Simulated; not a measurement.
# What r²SCAN and CCSD(T) cost for C5H7NO

C5H7NO (SMILES Cc1[nH]ccc1O) has 14 atoms, and is taken here as neutral and with spin multiplicity 1. A run at the CCSD(T)/def2-SVP level (133 basis functions) needed 64 s, on 2 threads of an Intel Xeon at 2.5 GHz (Skylake/Cascade Lake).

Neighbour distances include: C–O 1.36 Å, C–N 1.37 to 1.38 Å, C–C 1.39 to 1.49 Å, O–H 0.96 Å. Single points, computed with an electronic-structure code. Hardware for each run: 2 threads of an Intel Xeon at 2.5 GHz (Skylake/Cascade Lake).

| Method | Basis | Energy (hartree) | Correlation energy (hartree) | HOMO–LUMO gap (eV) | Dipole (D) | Wall time | Notes |
| --- | --- | --- | --- | --- | --- | --- | --- |
| PBE0 | def2-SVPD (199 functions) | −324.12463 | – | 6.10 | 1.52 | 16 s | also forces |
| MP2 | def2-TZVPP (315 functions) | −324.08321 | −1.25615 | – | – | 33 s | 7 frozen orbitals |
| CCSD(T) | def2-SVP (133 functions) | −323.56520 | −1.10206 | – | – | 64 s | 7 frozen orbitals |

No ratio to PBE0/def2-SVPD is drawn for MP2/def2-TZVPP or CCSD(T)/def2-SVP, since the runs differ in settings.

Another geometry was used too. Neighbour distances include: C–O 1.37 Å, C–N 1.36 to 1.37 Å, C–C 1.37 to 1.49 Å, O–H 0.96 Å. Single point, run with an electronic-structure code. Settings: def2-SVP (133 functions); no search from other starts. r²SCAN-D4 took 5.4 s on 2 threads of an Intel Xeon at 2.5 GHz (Skylake/Cascade Lake). Result: energy −324.28614 hartree, HOMO–LUMO gap 4.99 eV.

The CCSD(T)/def2-SVP run was launched with `dft run input.yaml --threads 2 --pin off --max-ram 5220MiB --events-out events.jsonl --progress --plain --runs-dir runs`.

Times are wall-clock times, each measured once on a shared host, where other jobs can slow it. The program was a development build of December 2026, and later builds may differ in speed. Unless noted, its times include a search for a lower state from other starts. Results belong to these settings; their convergence is not shown here.
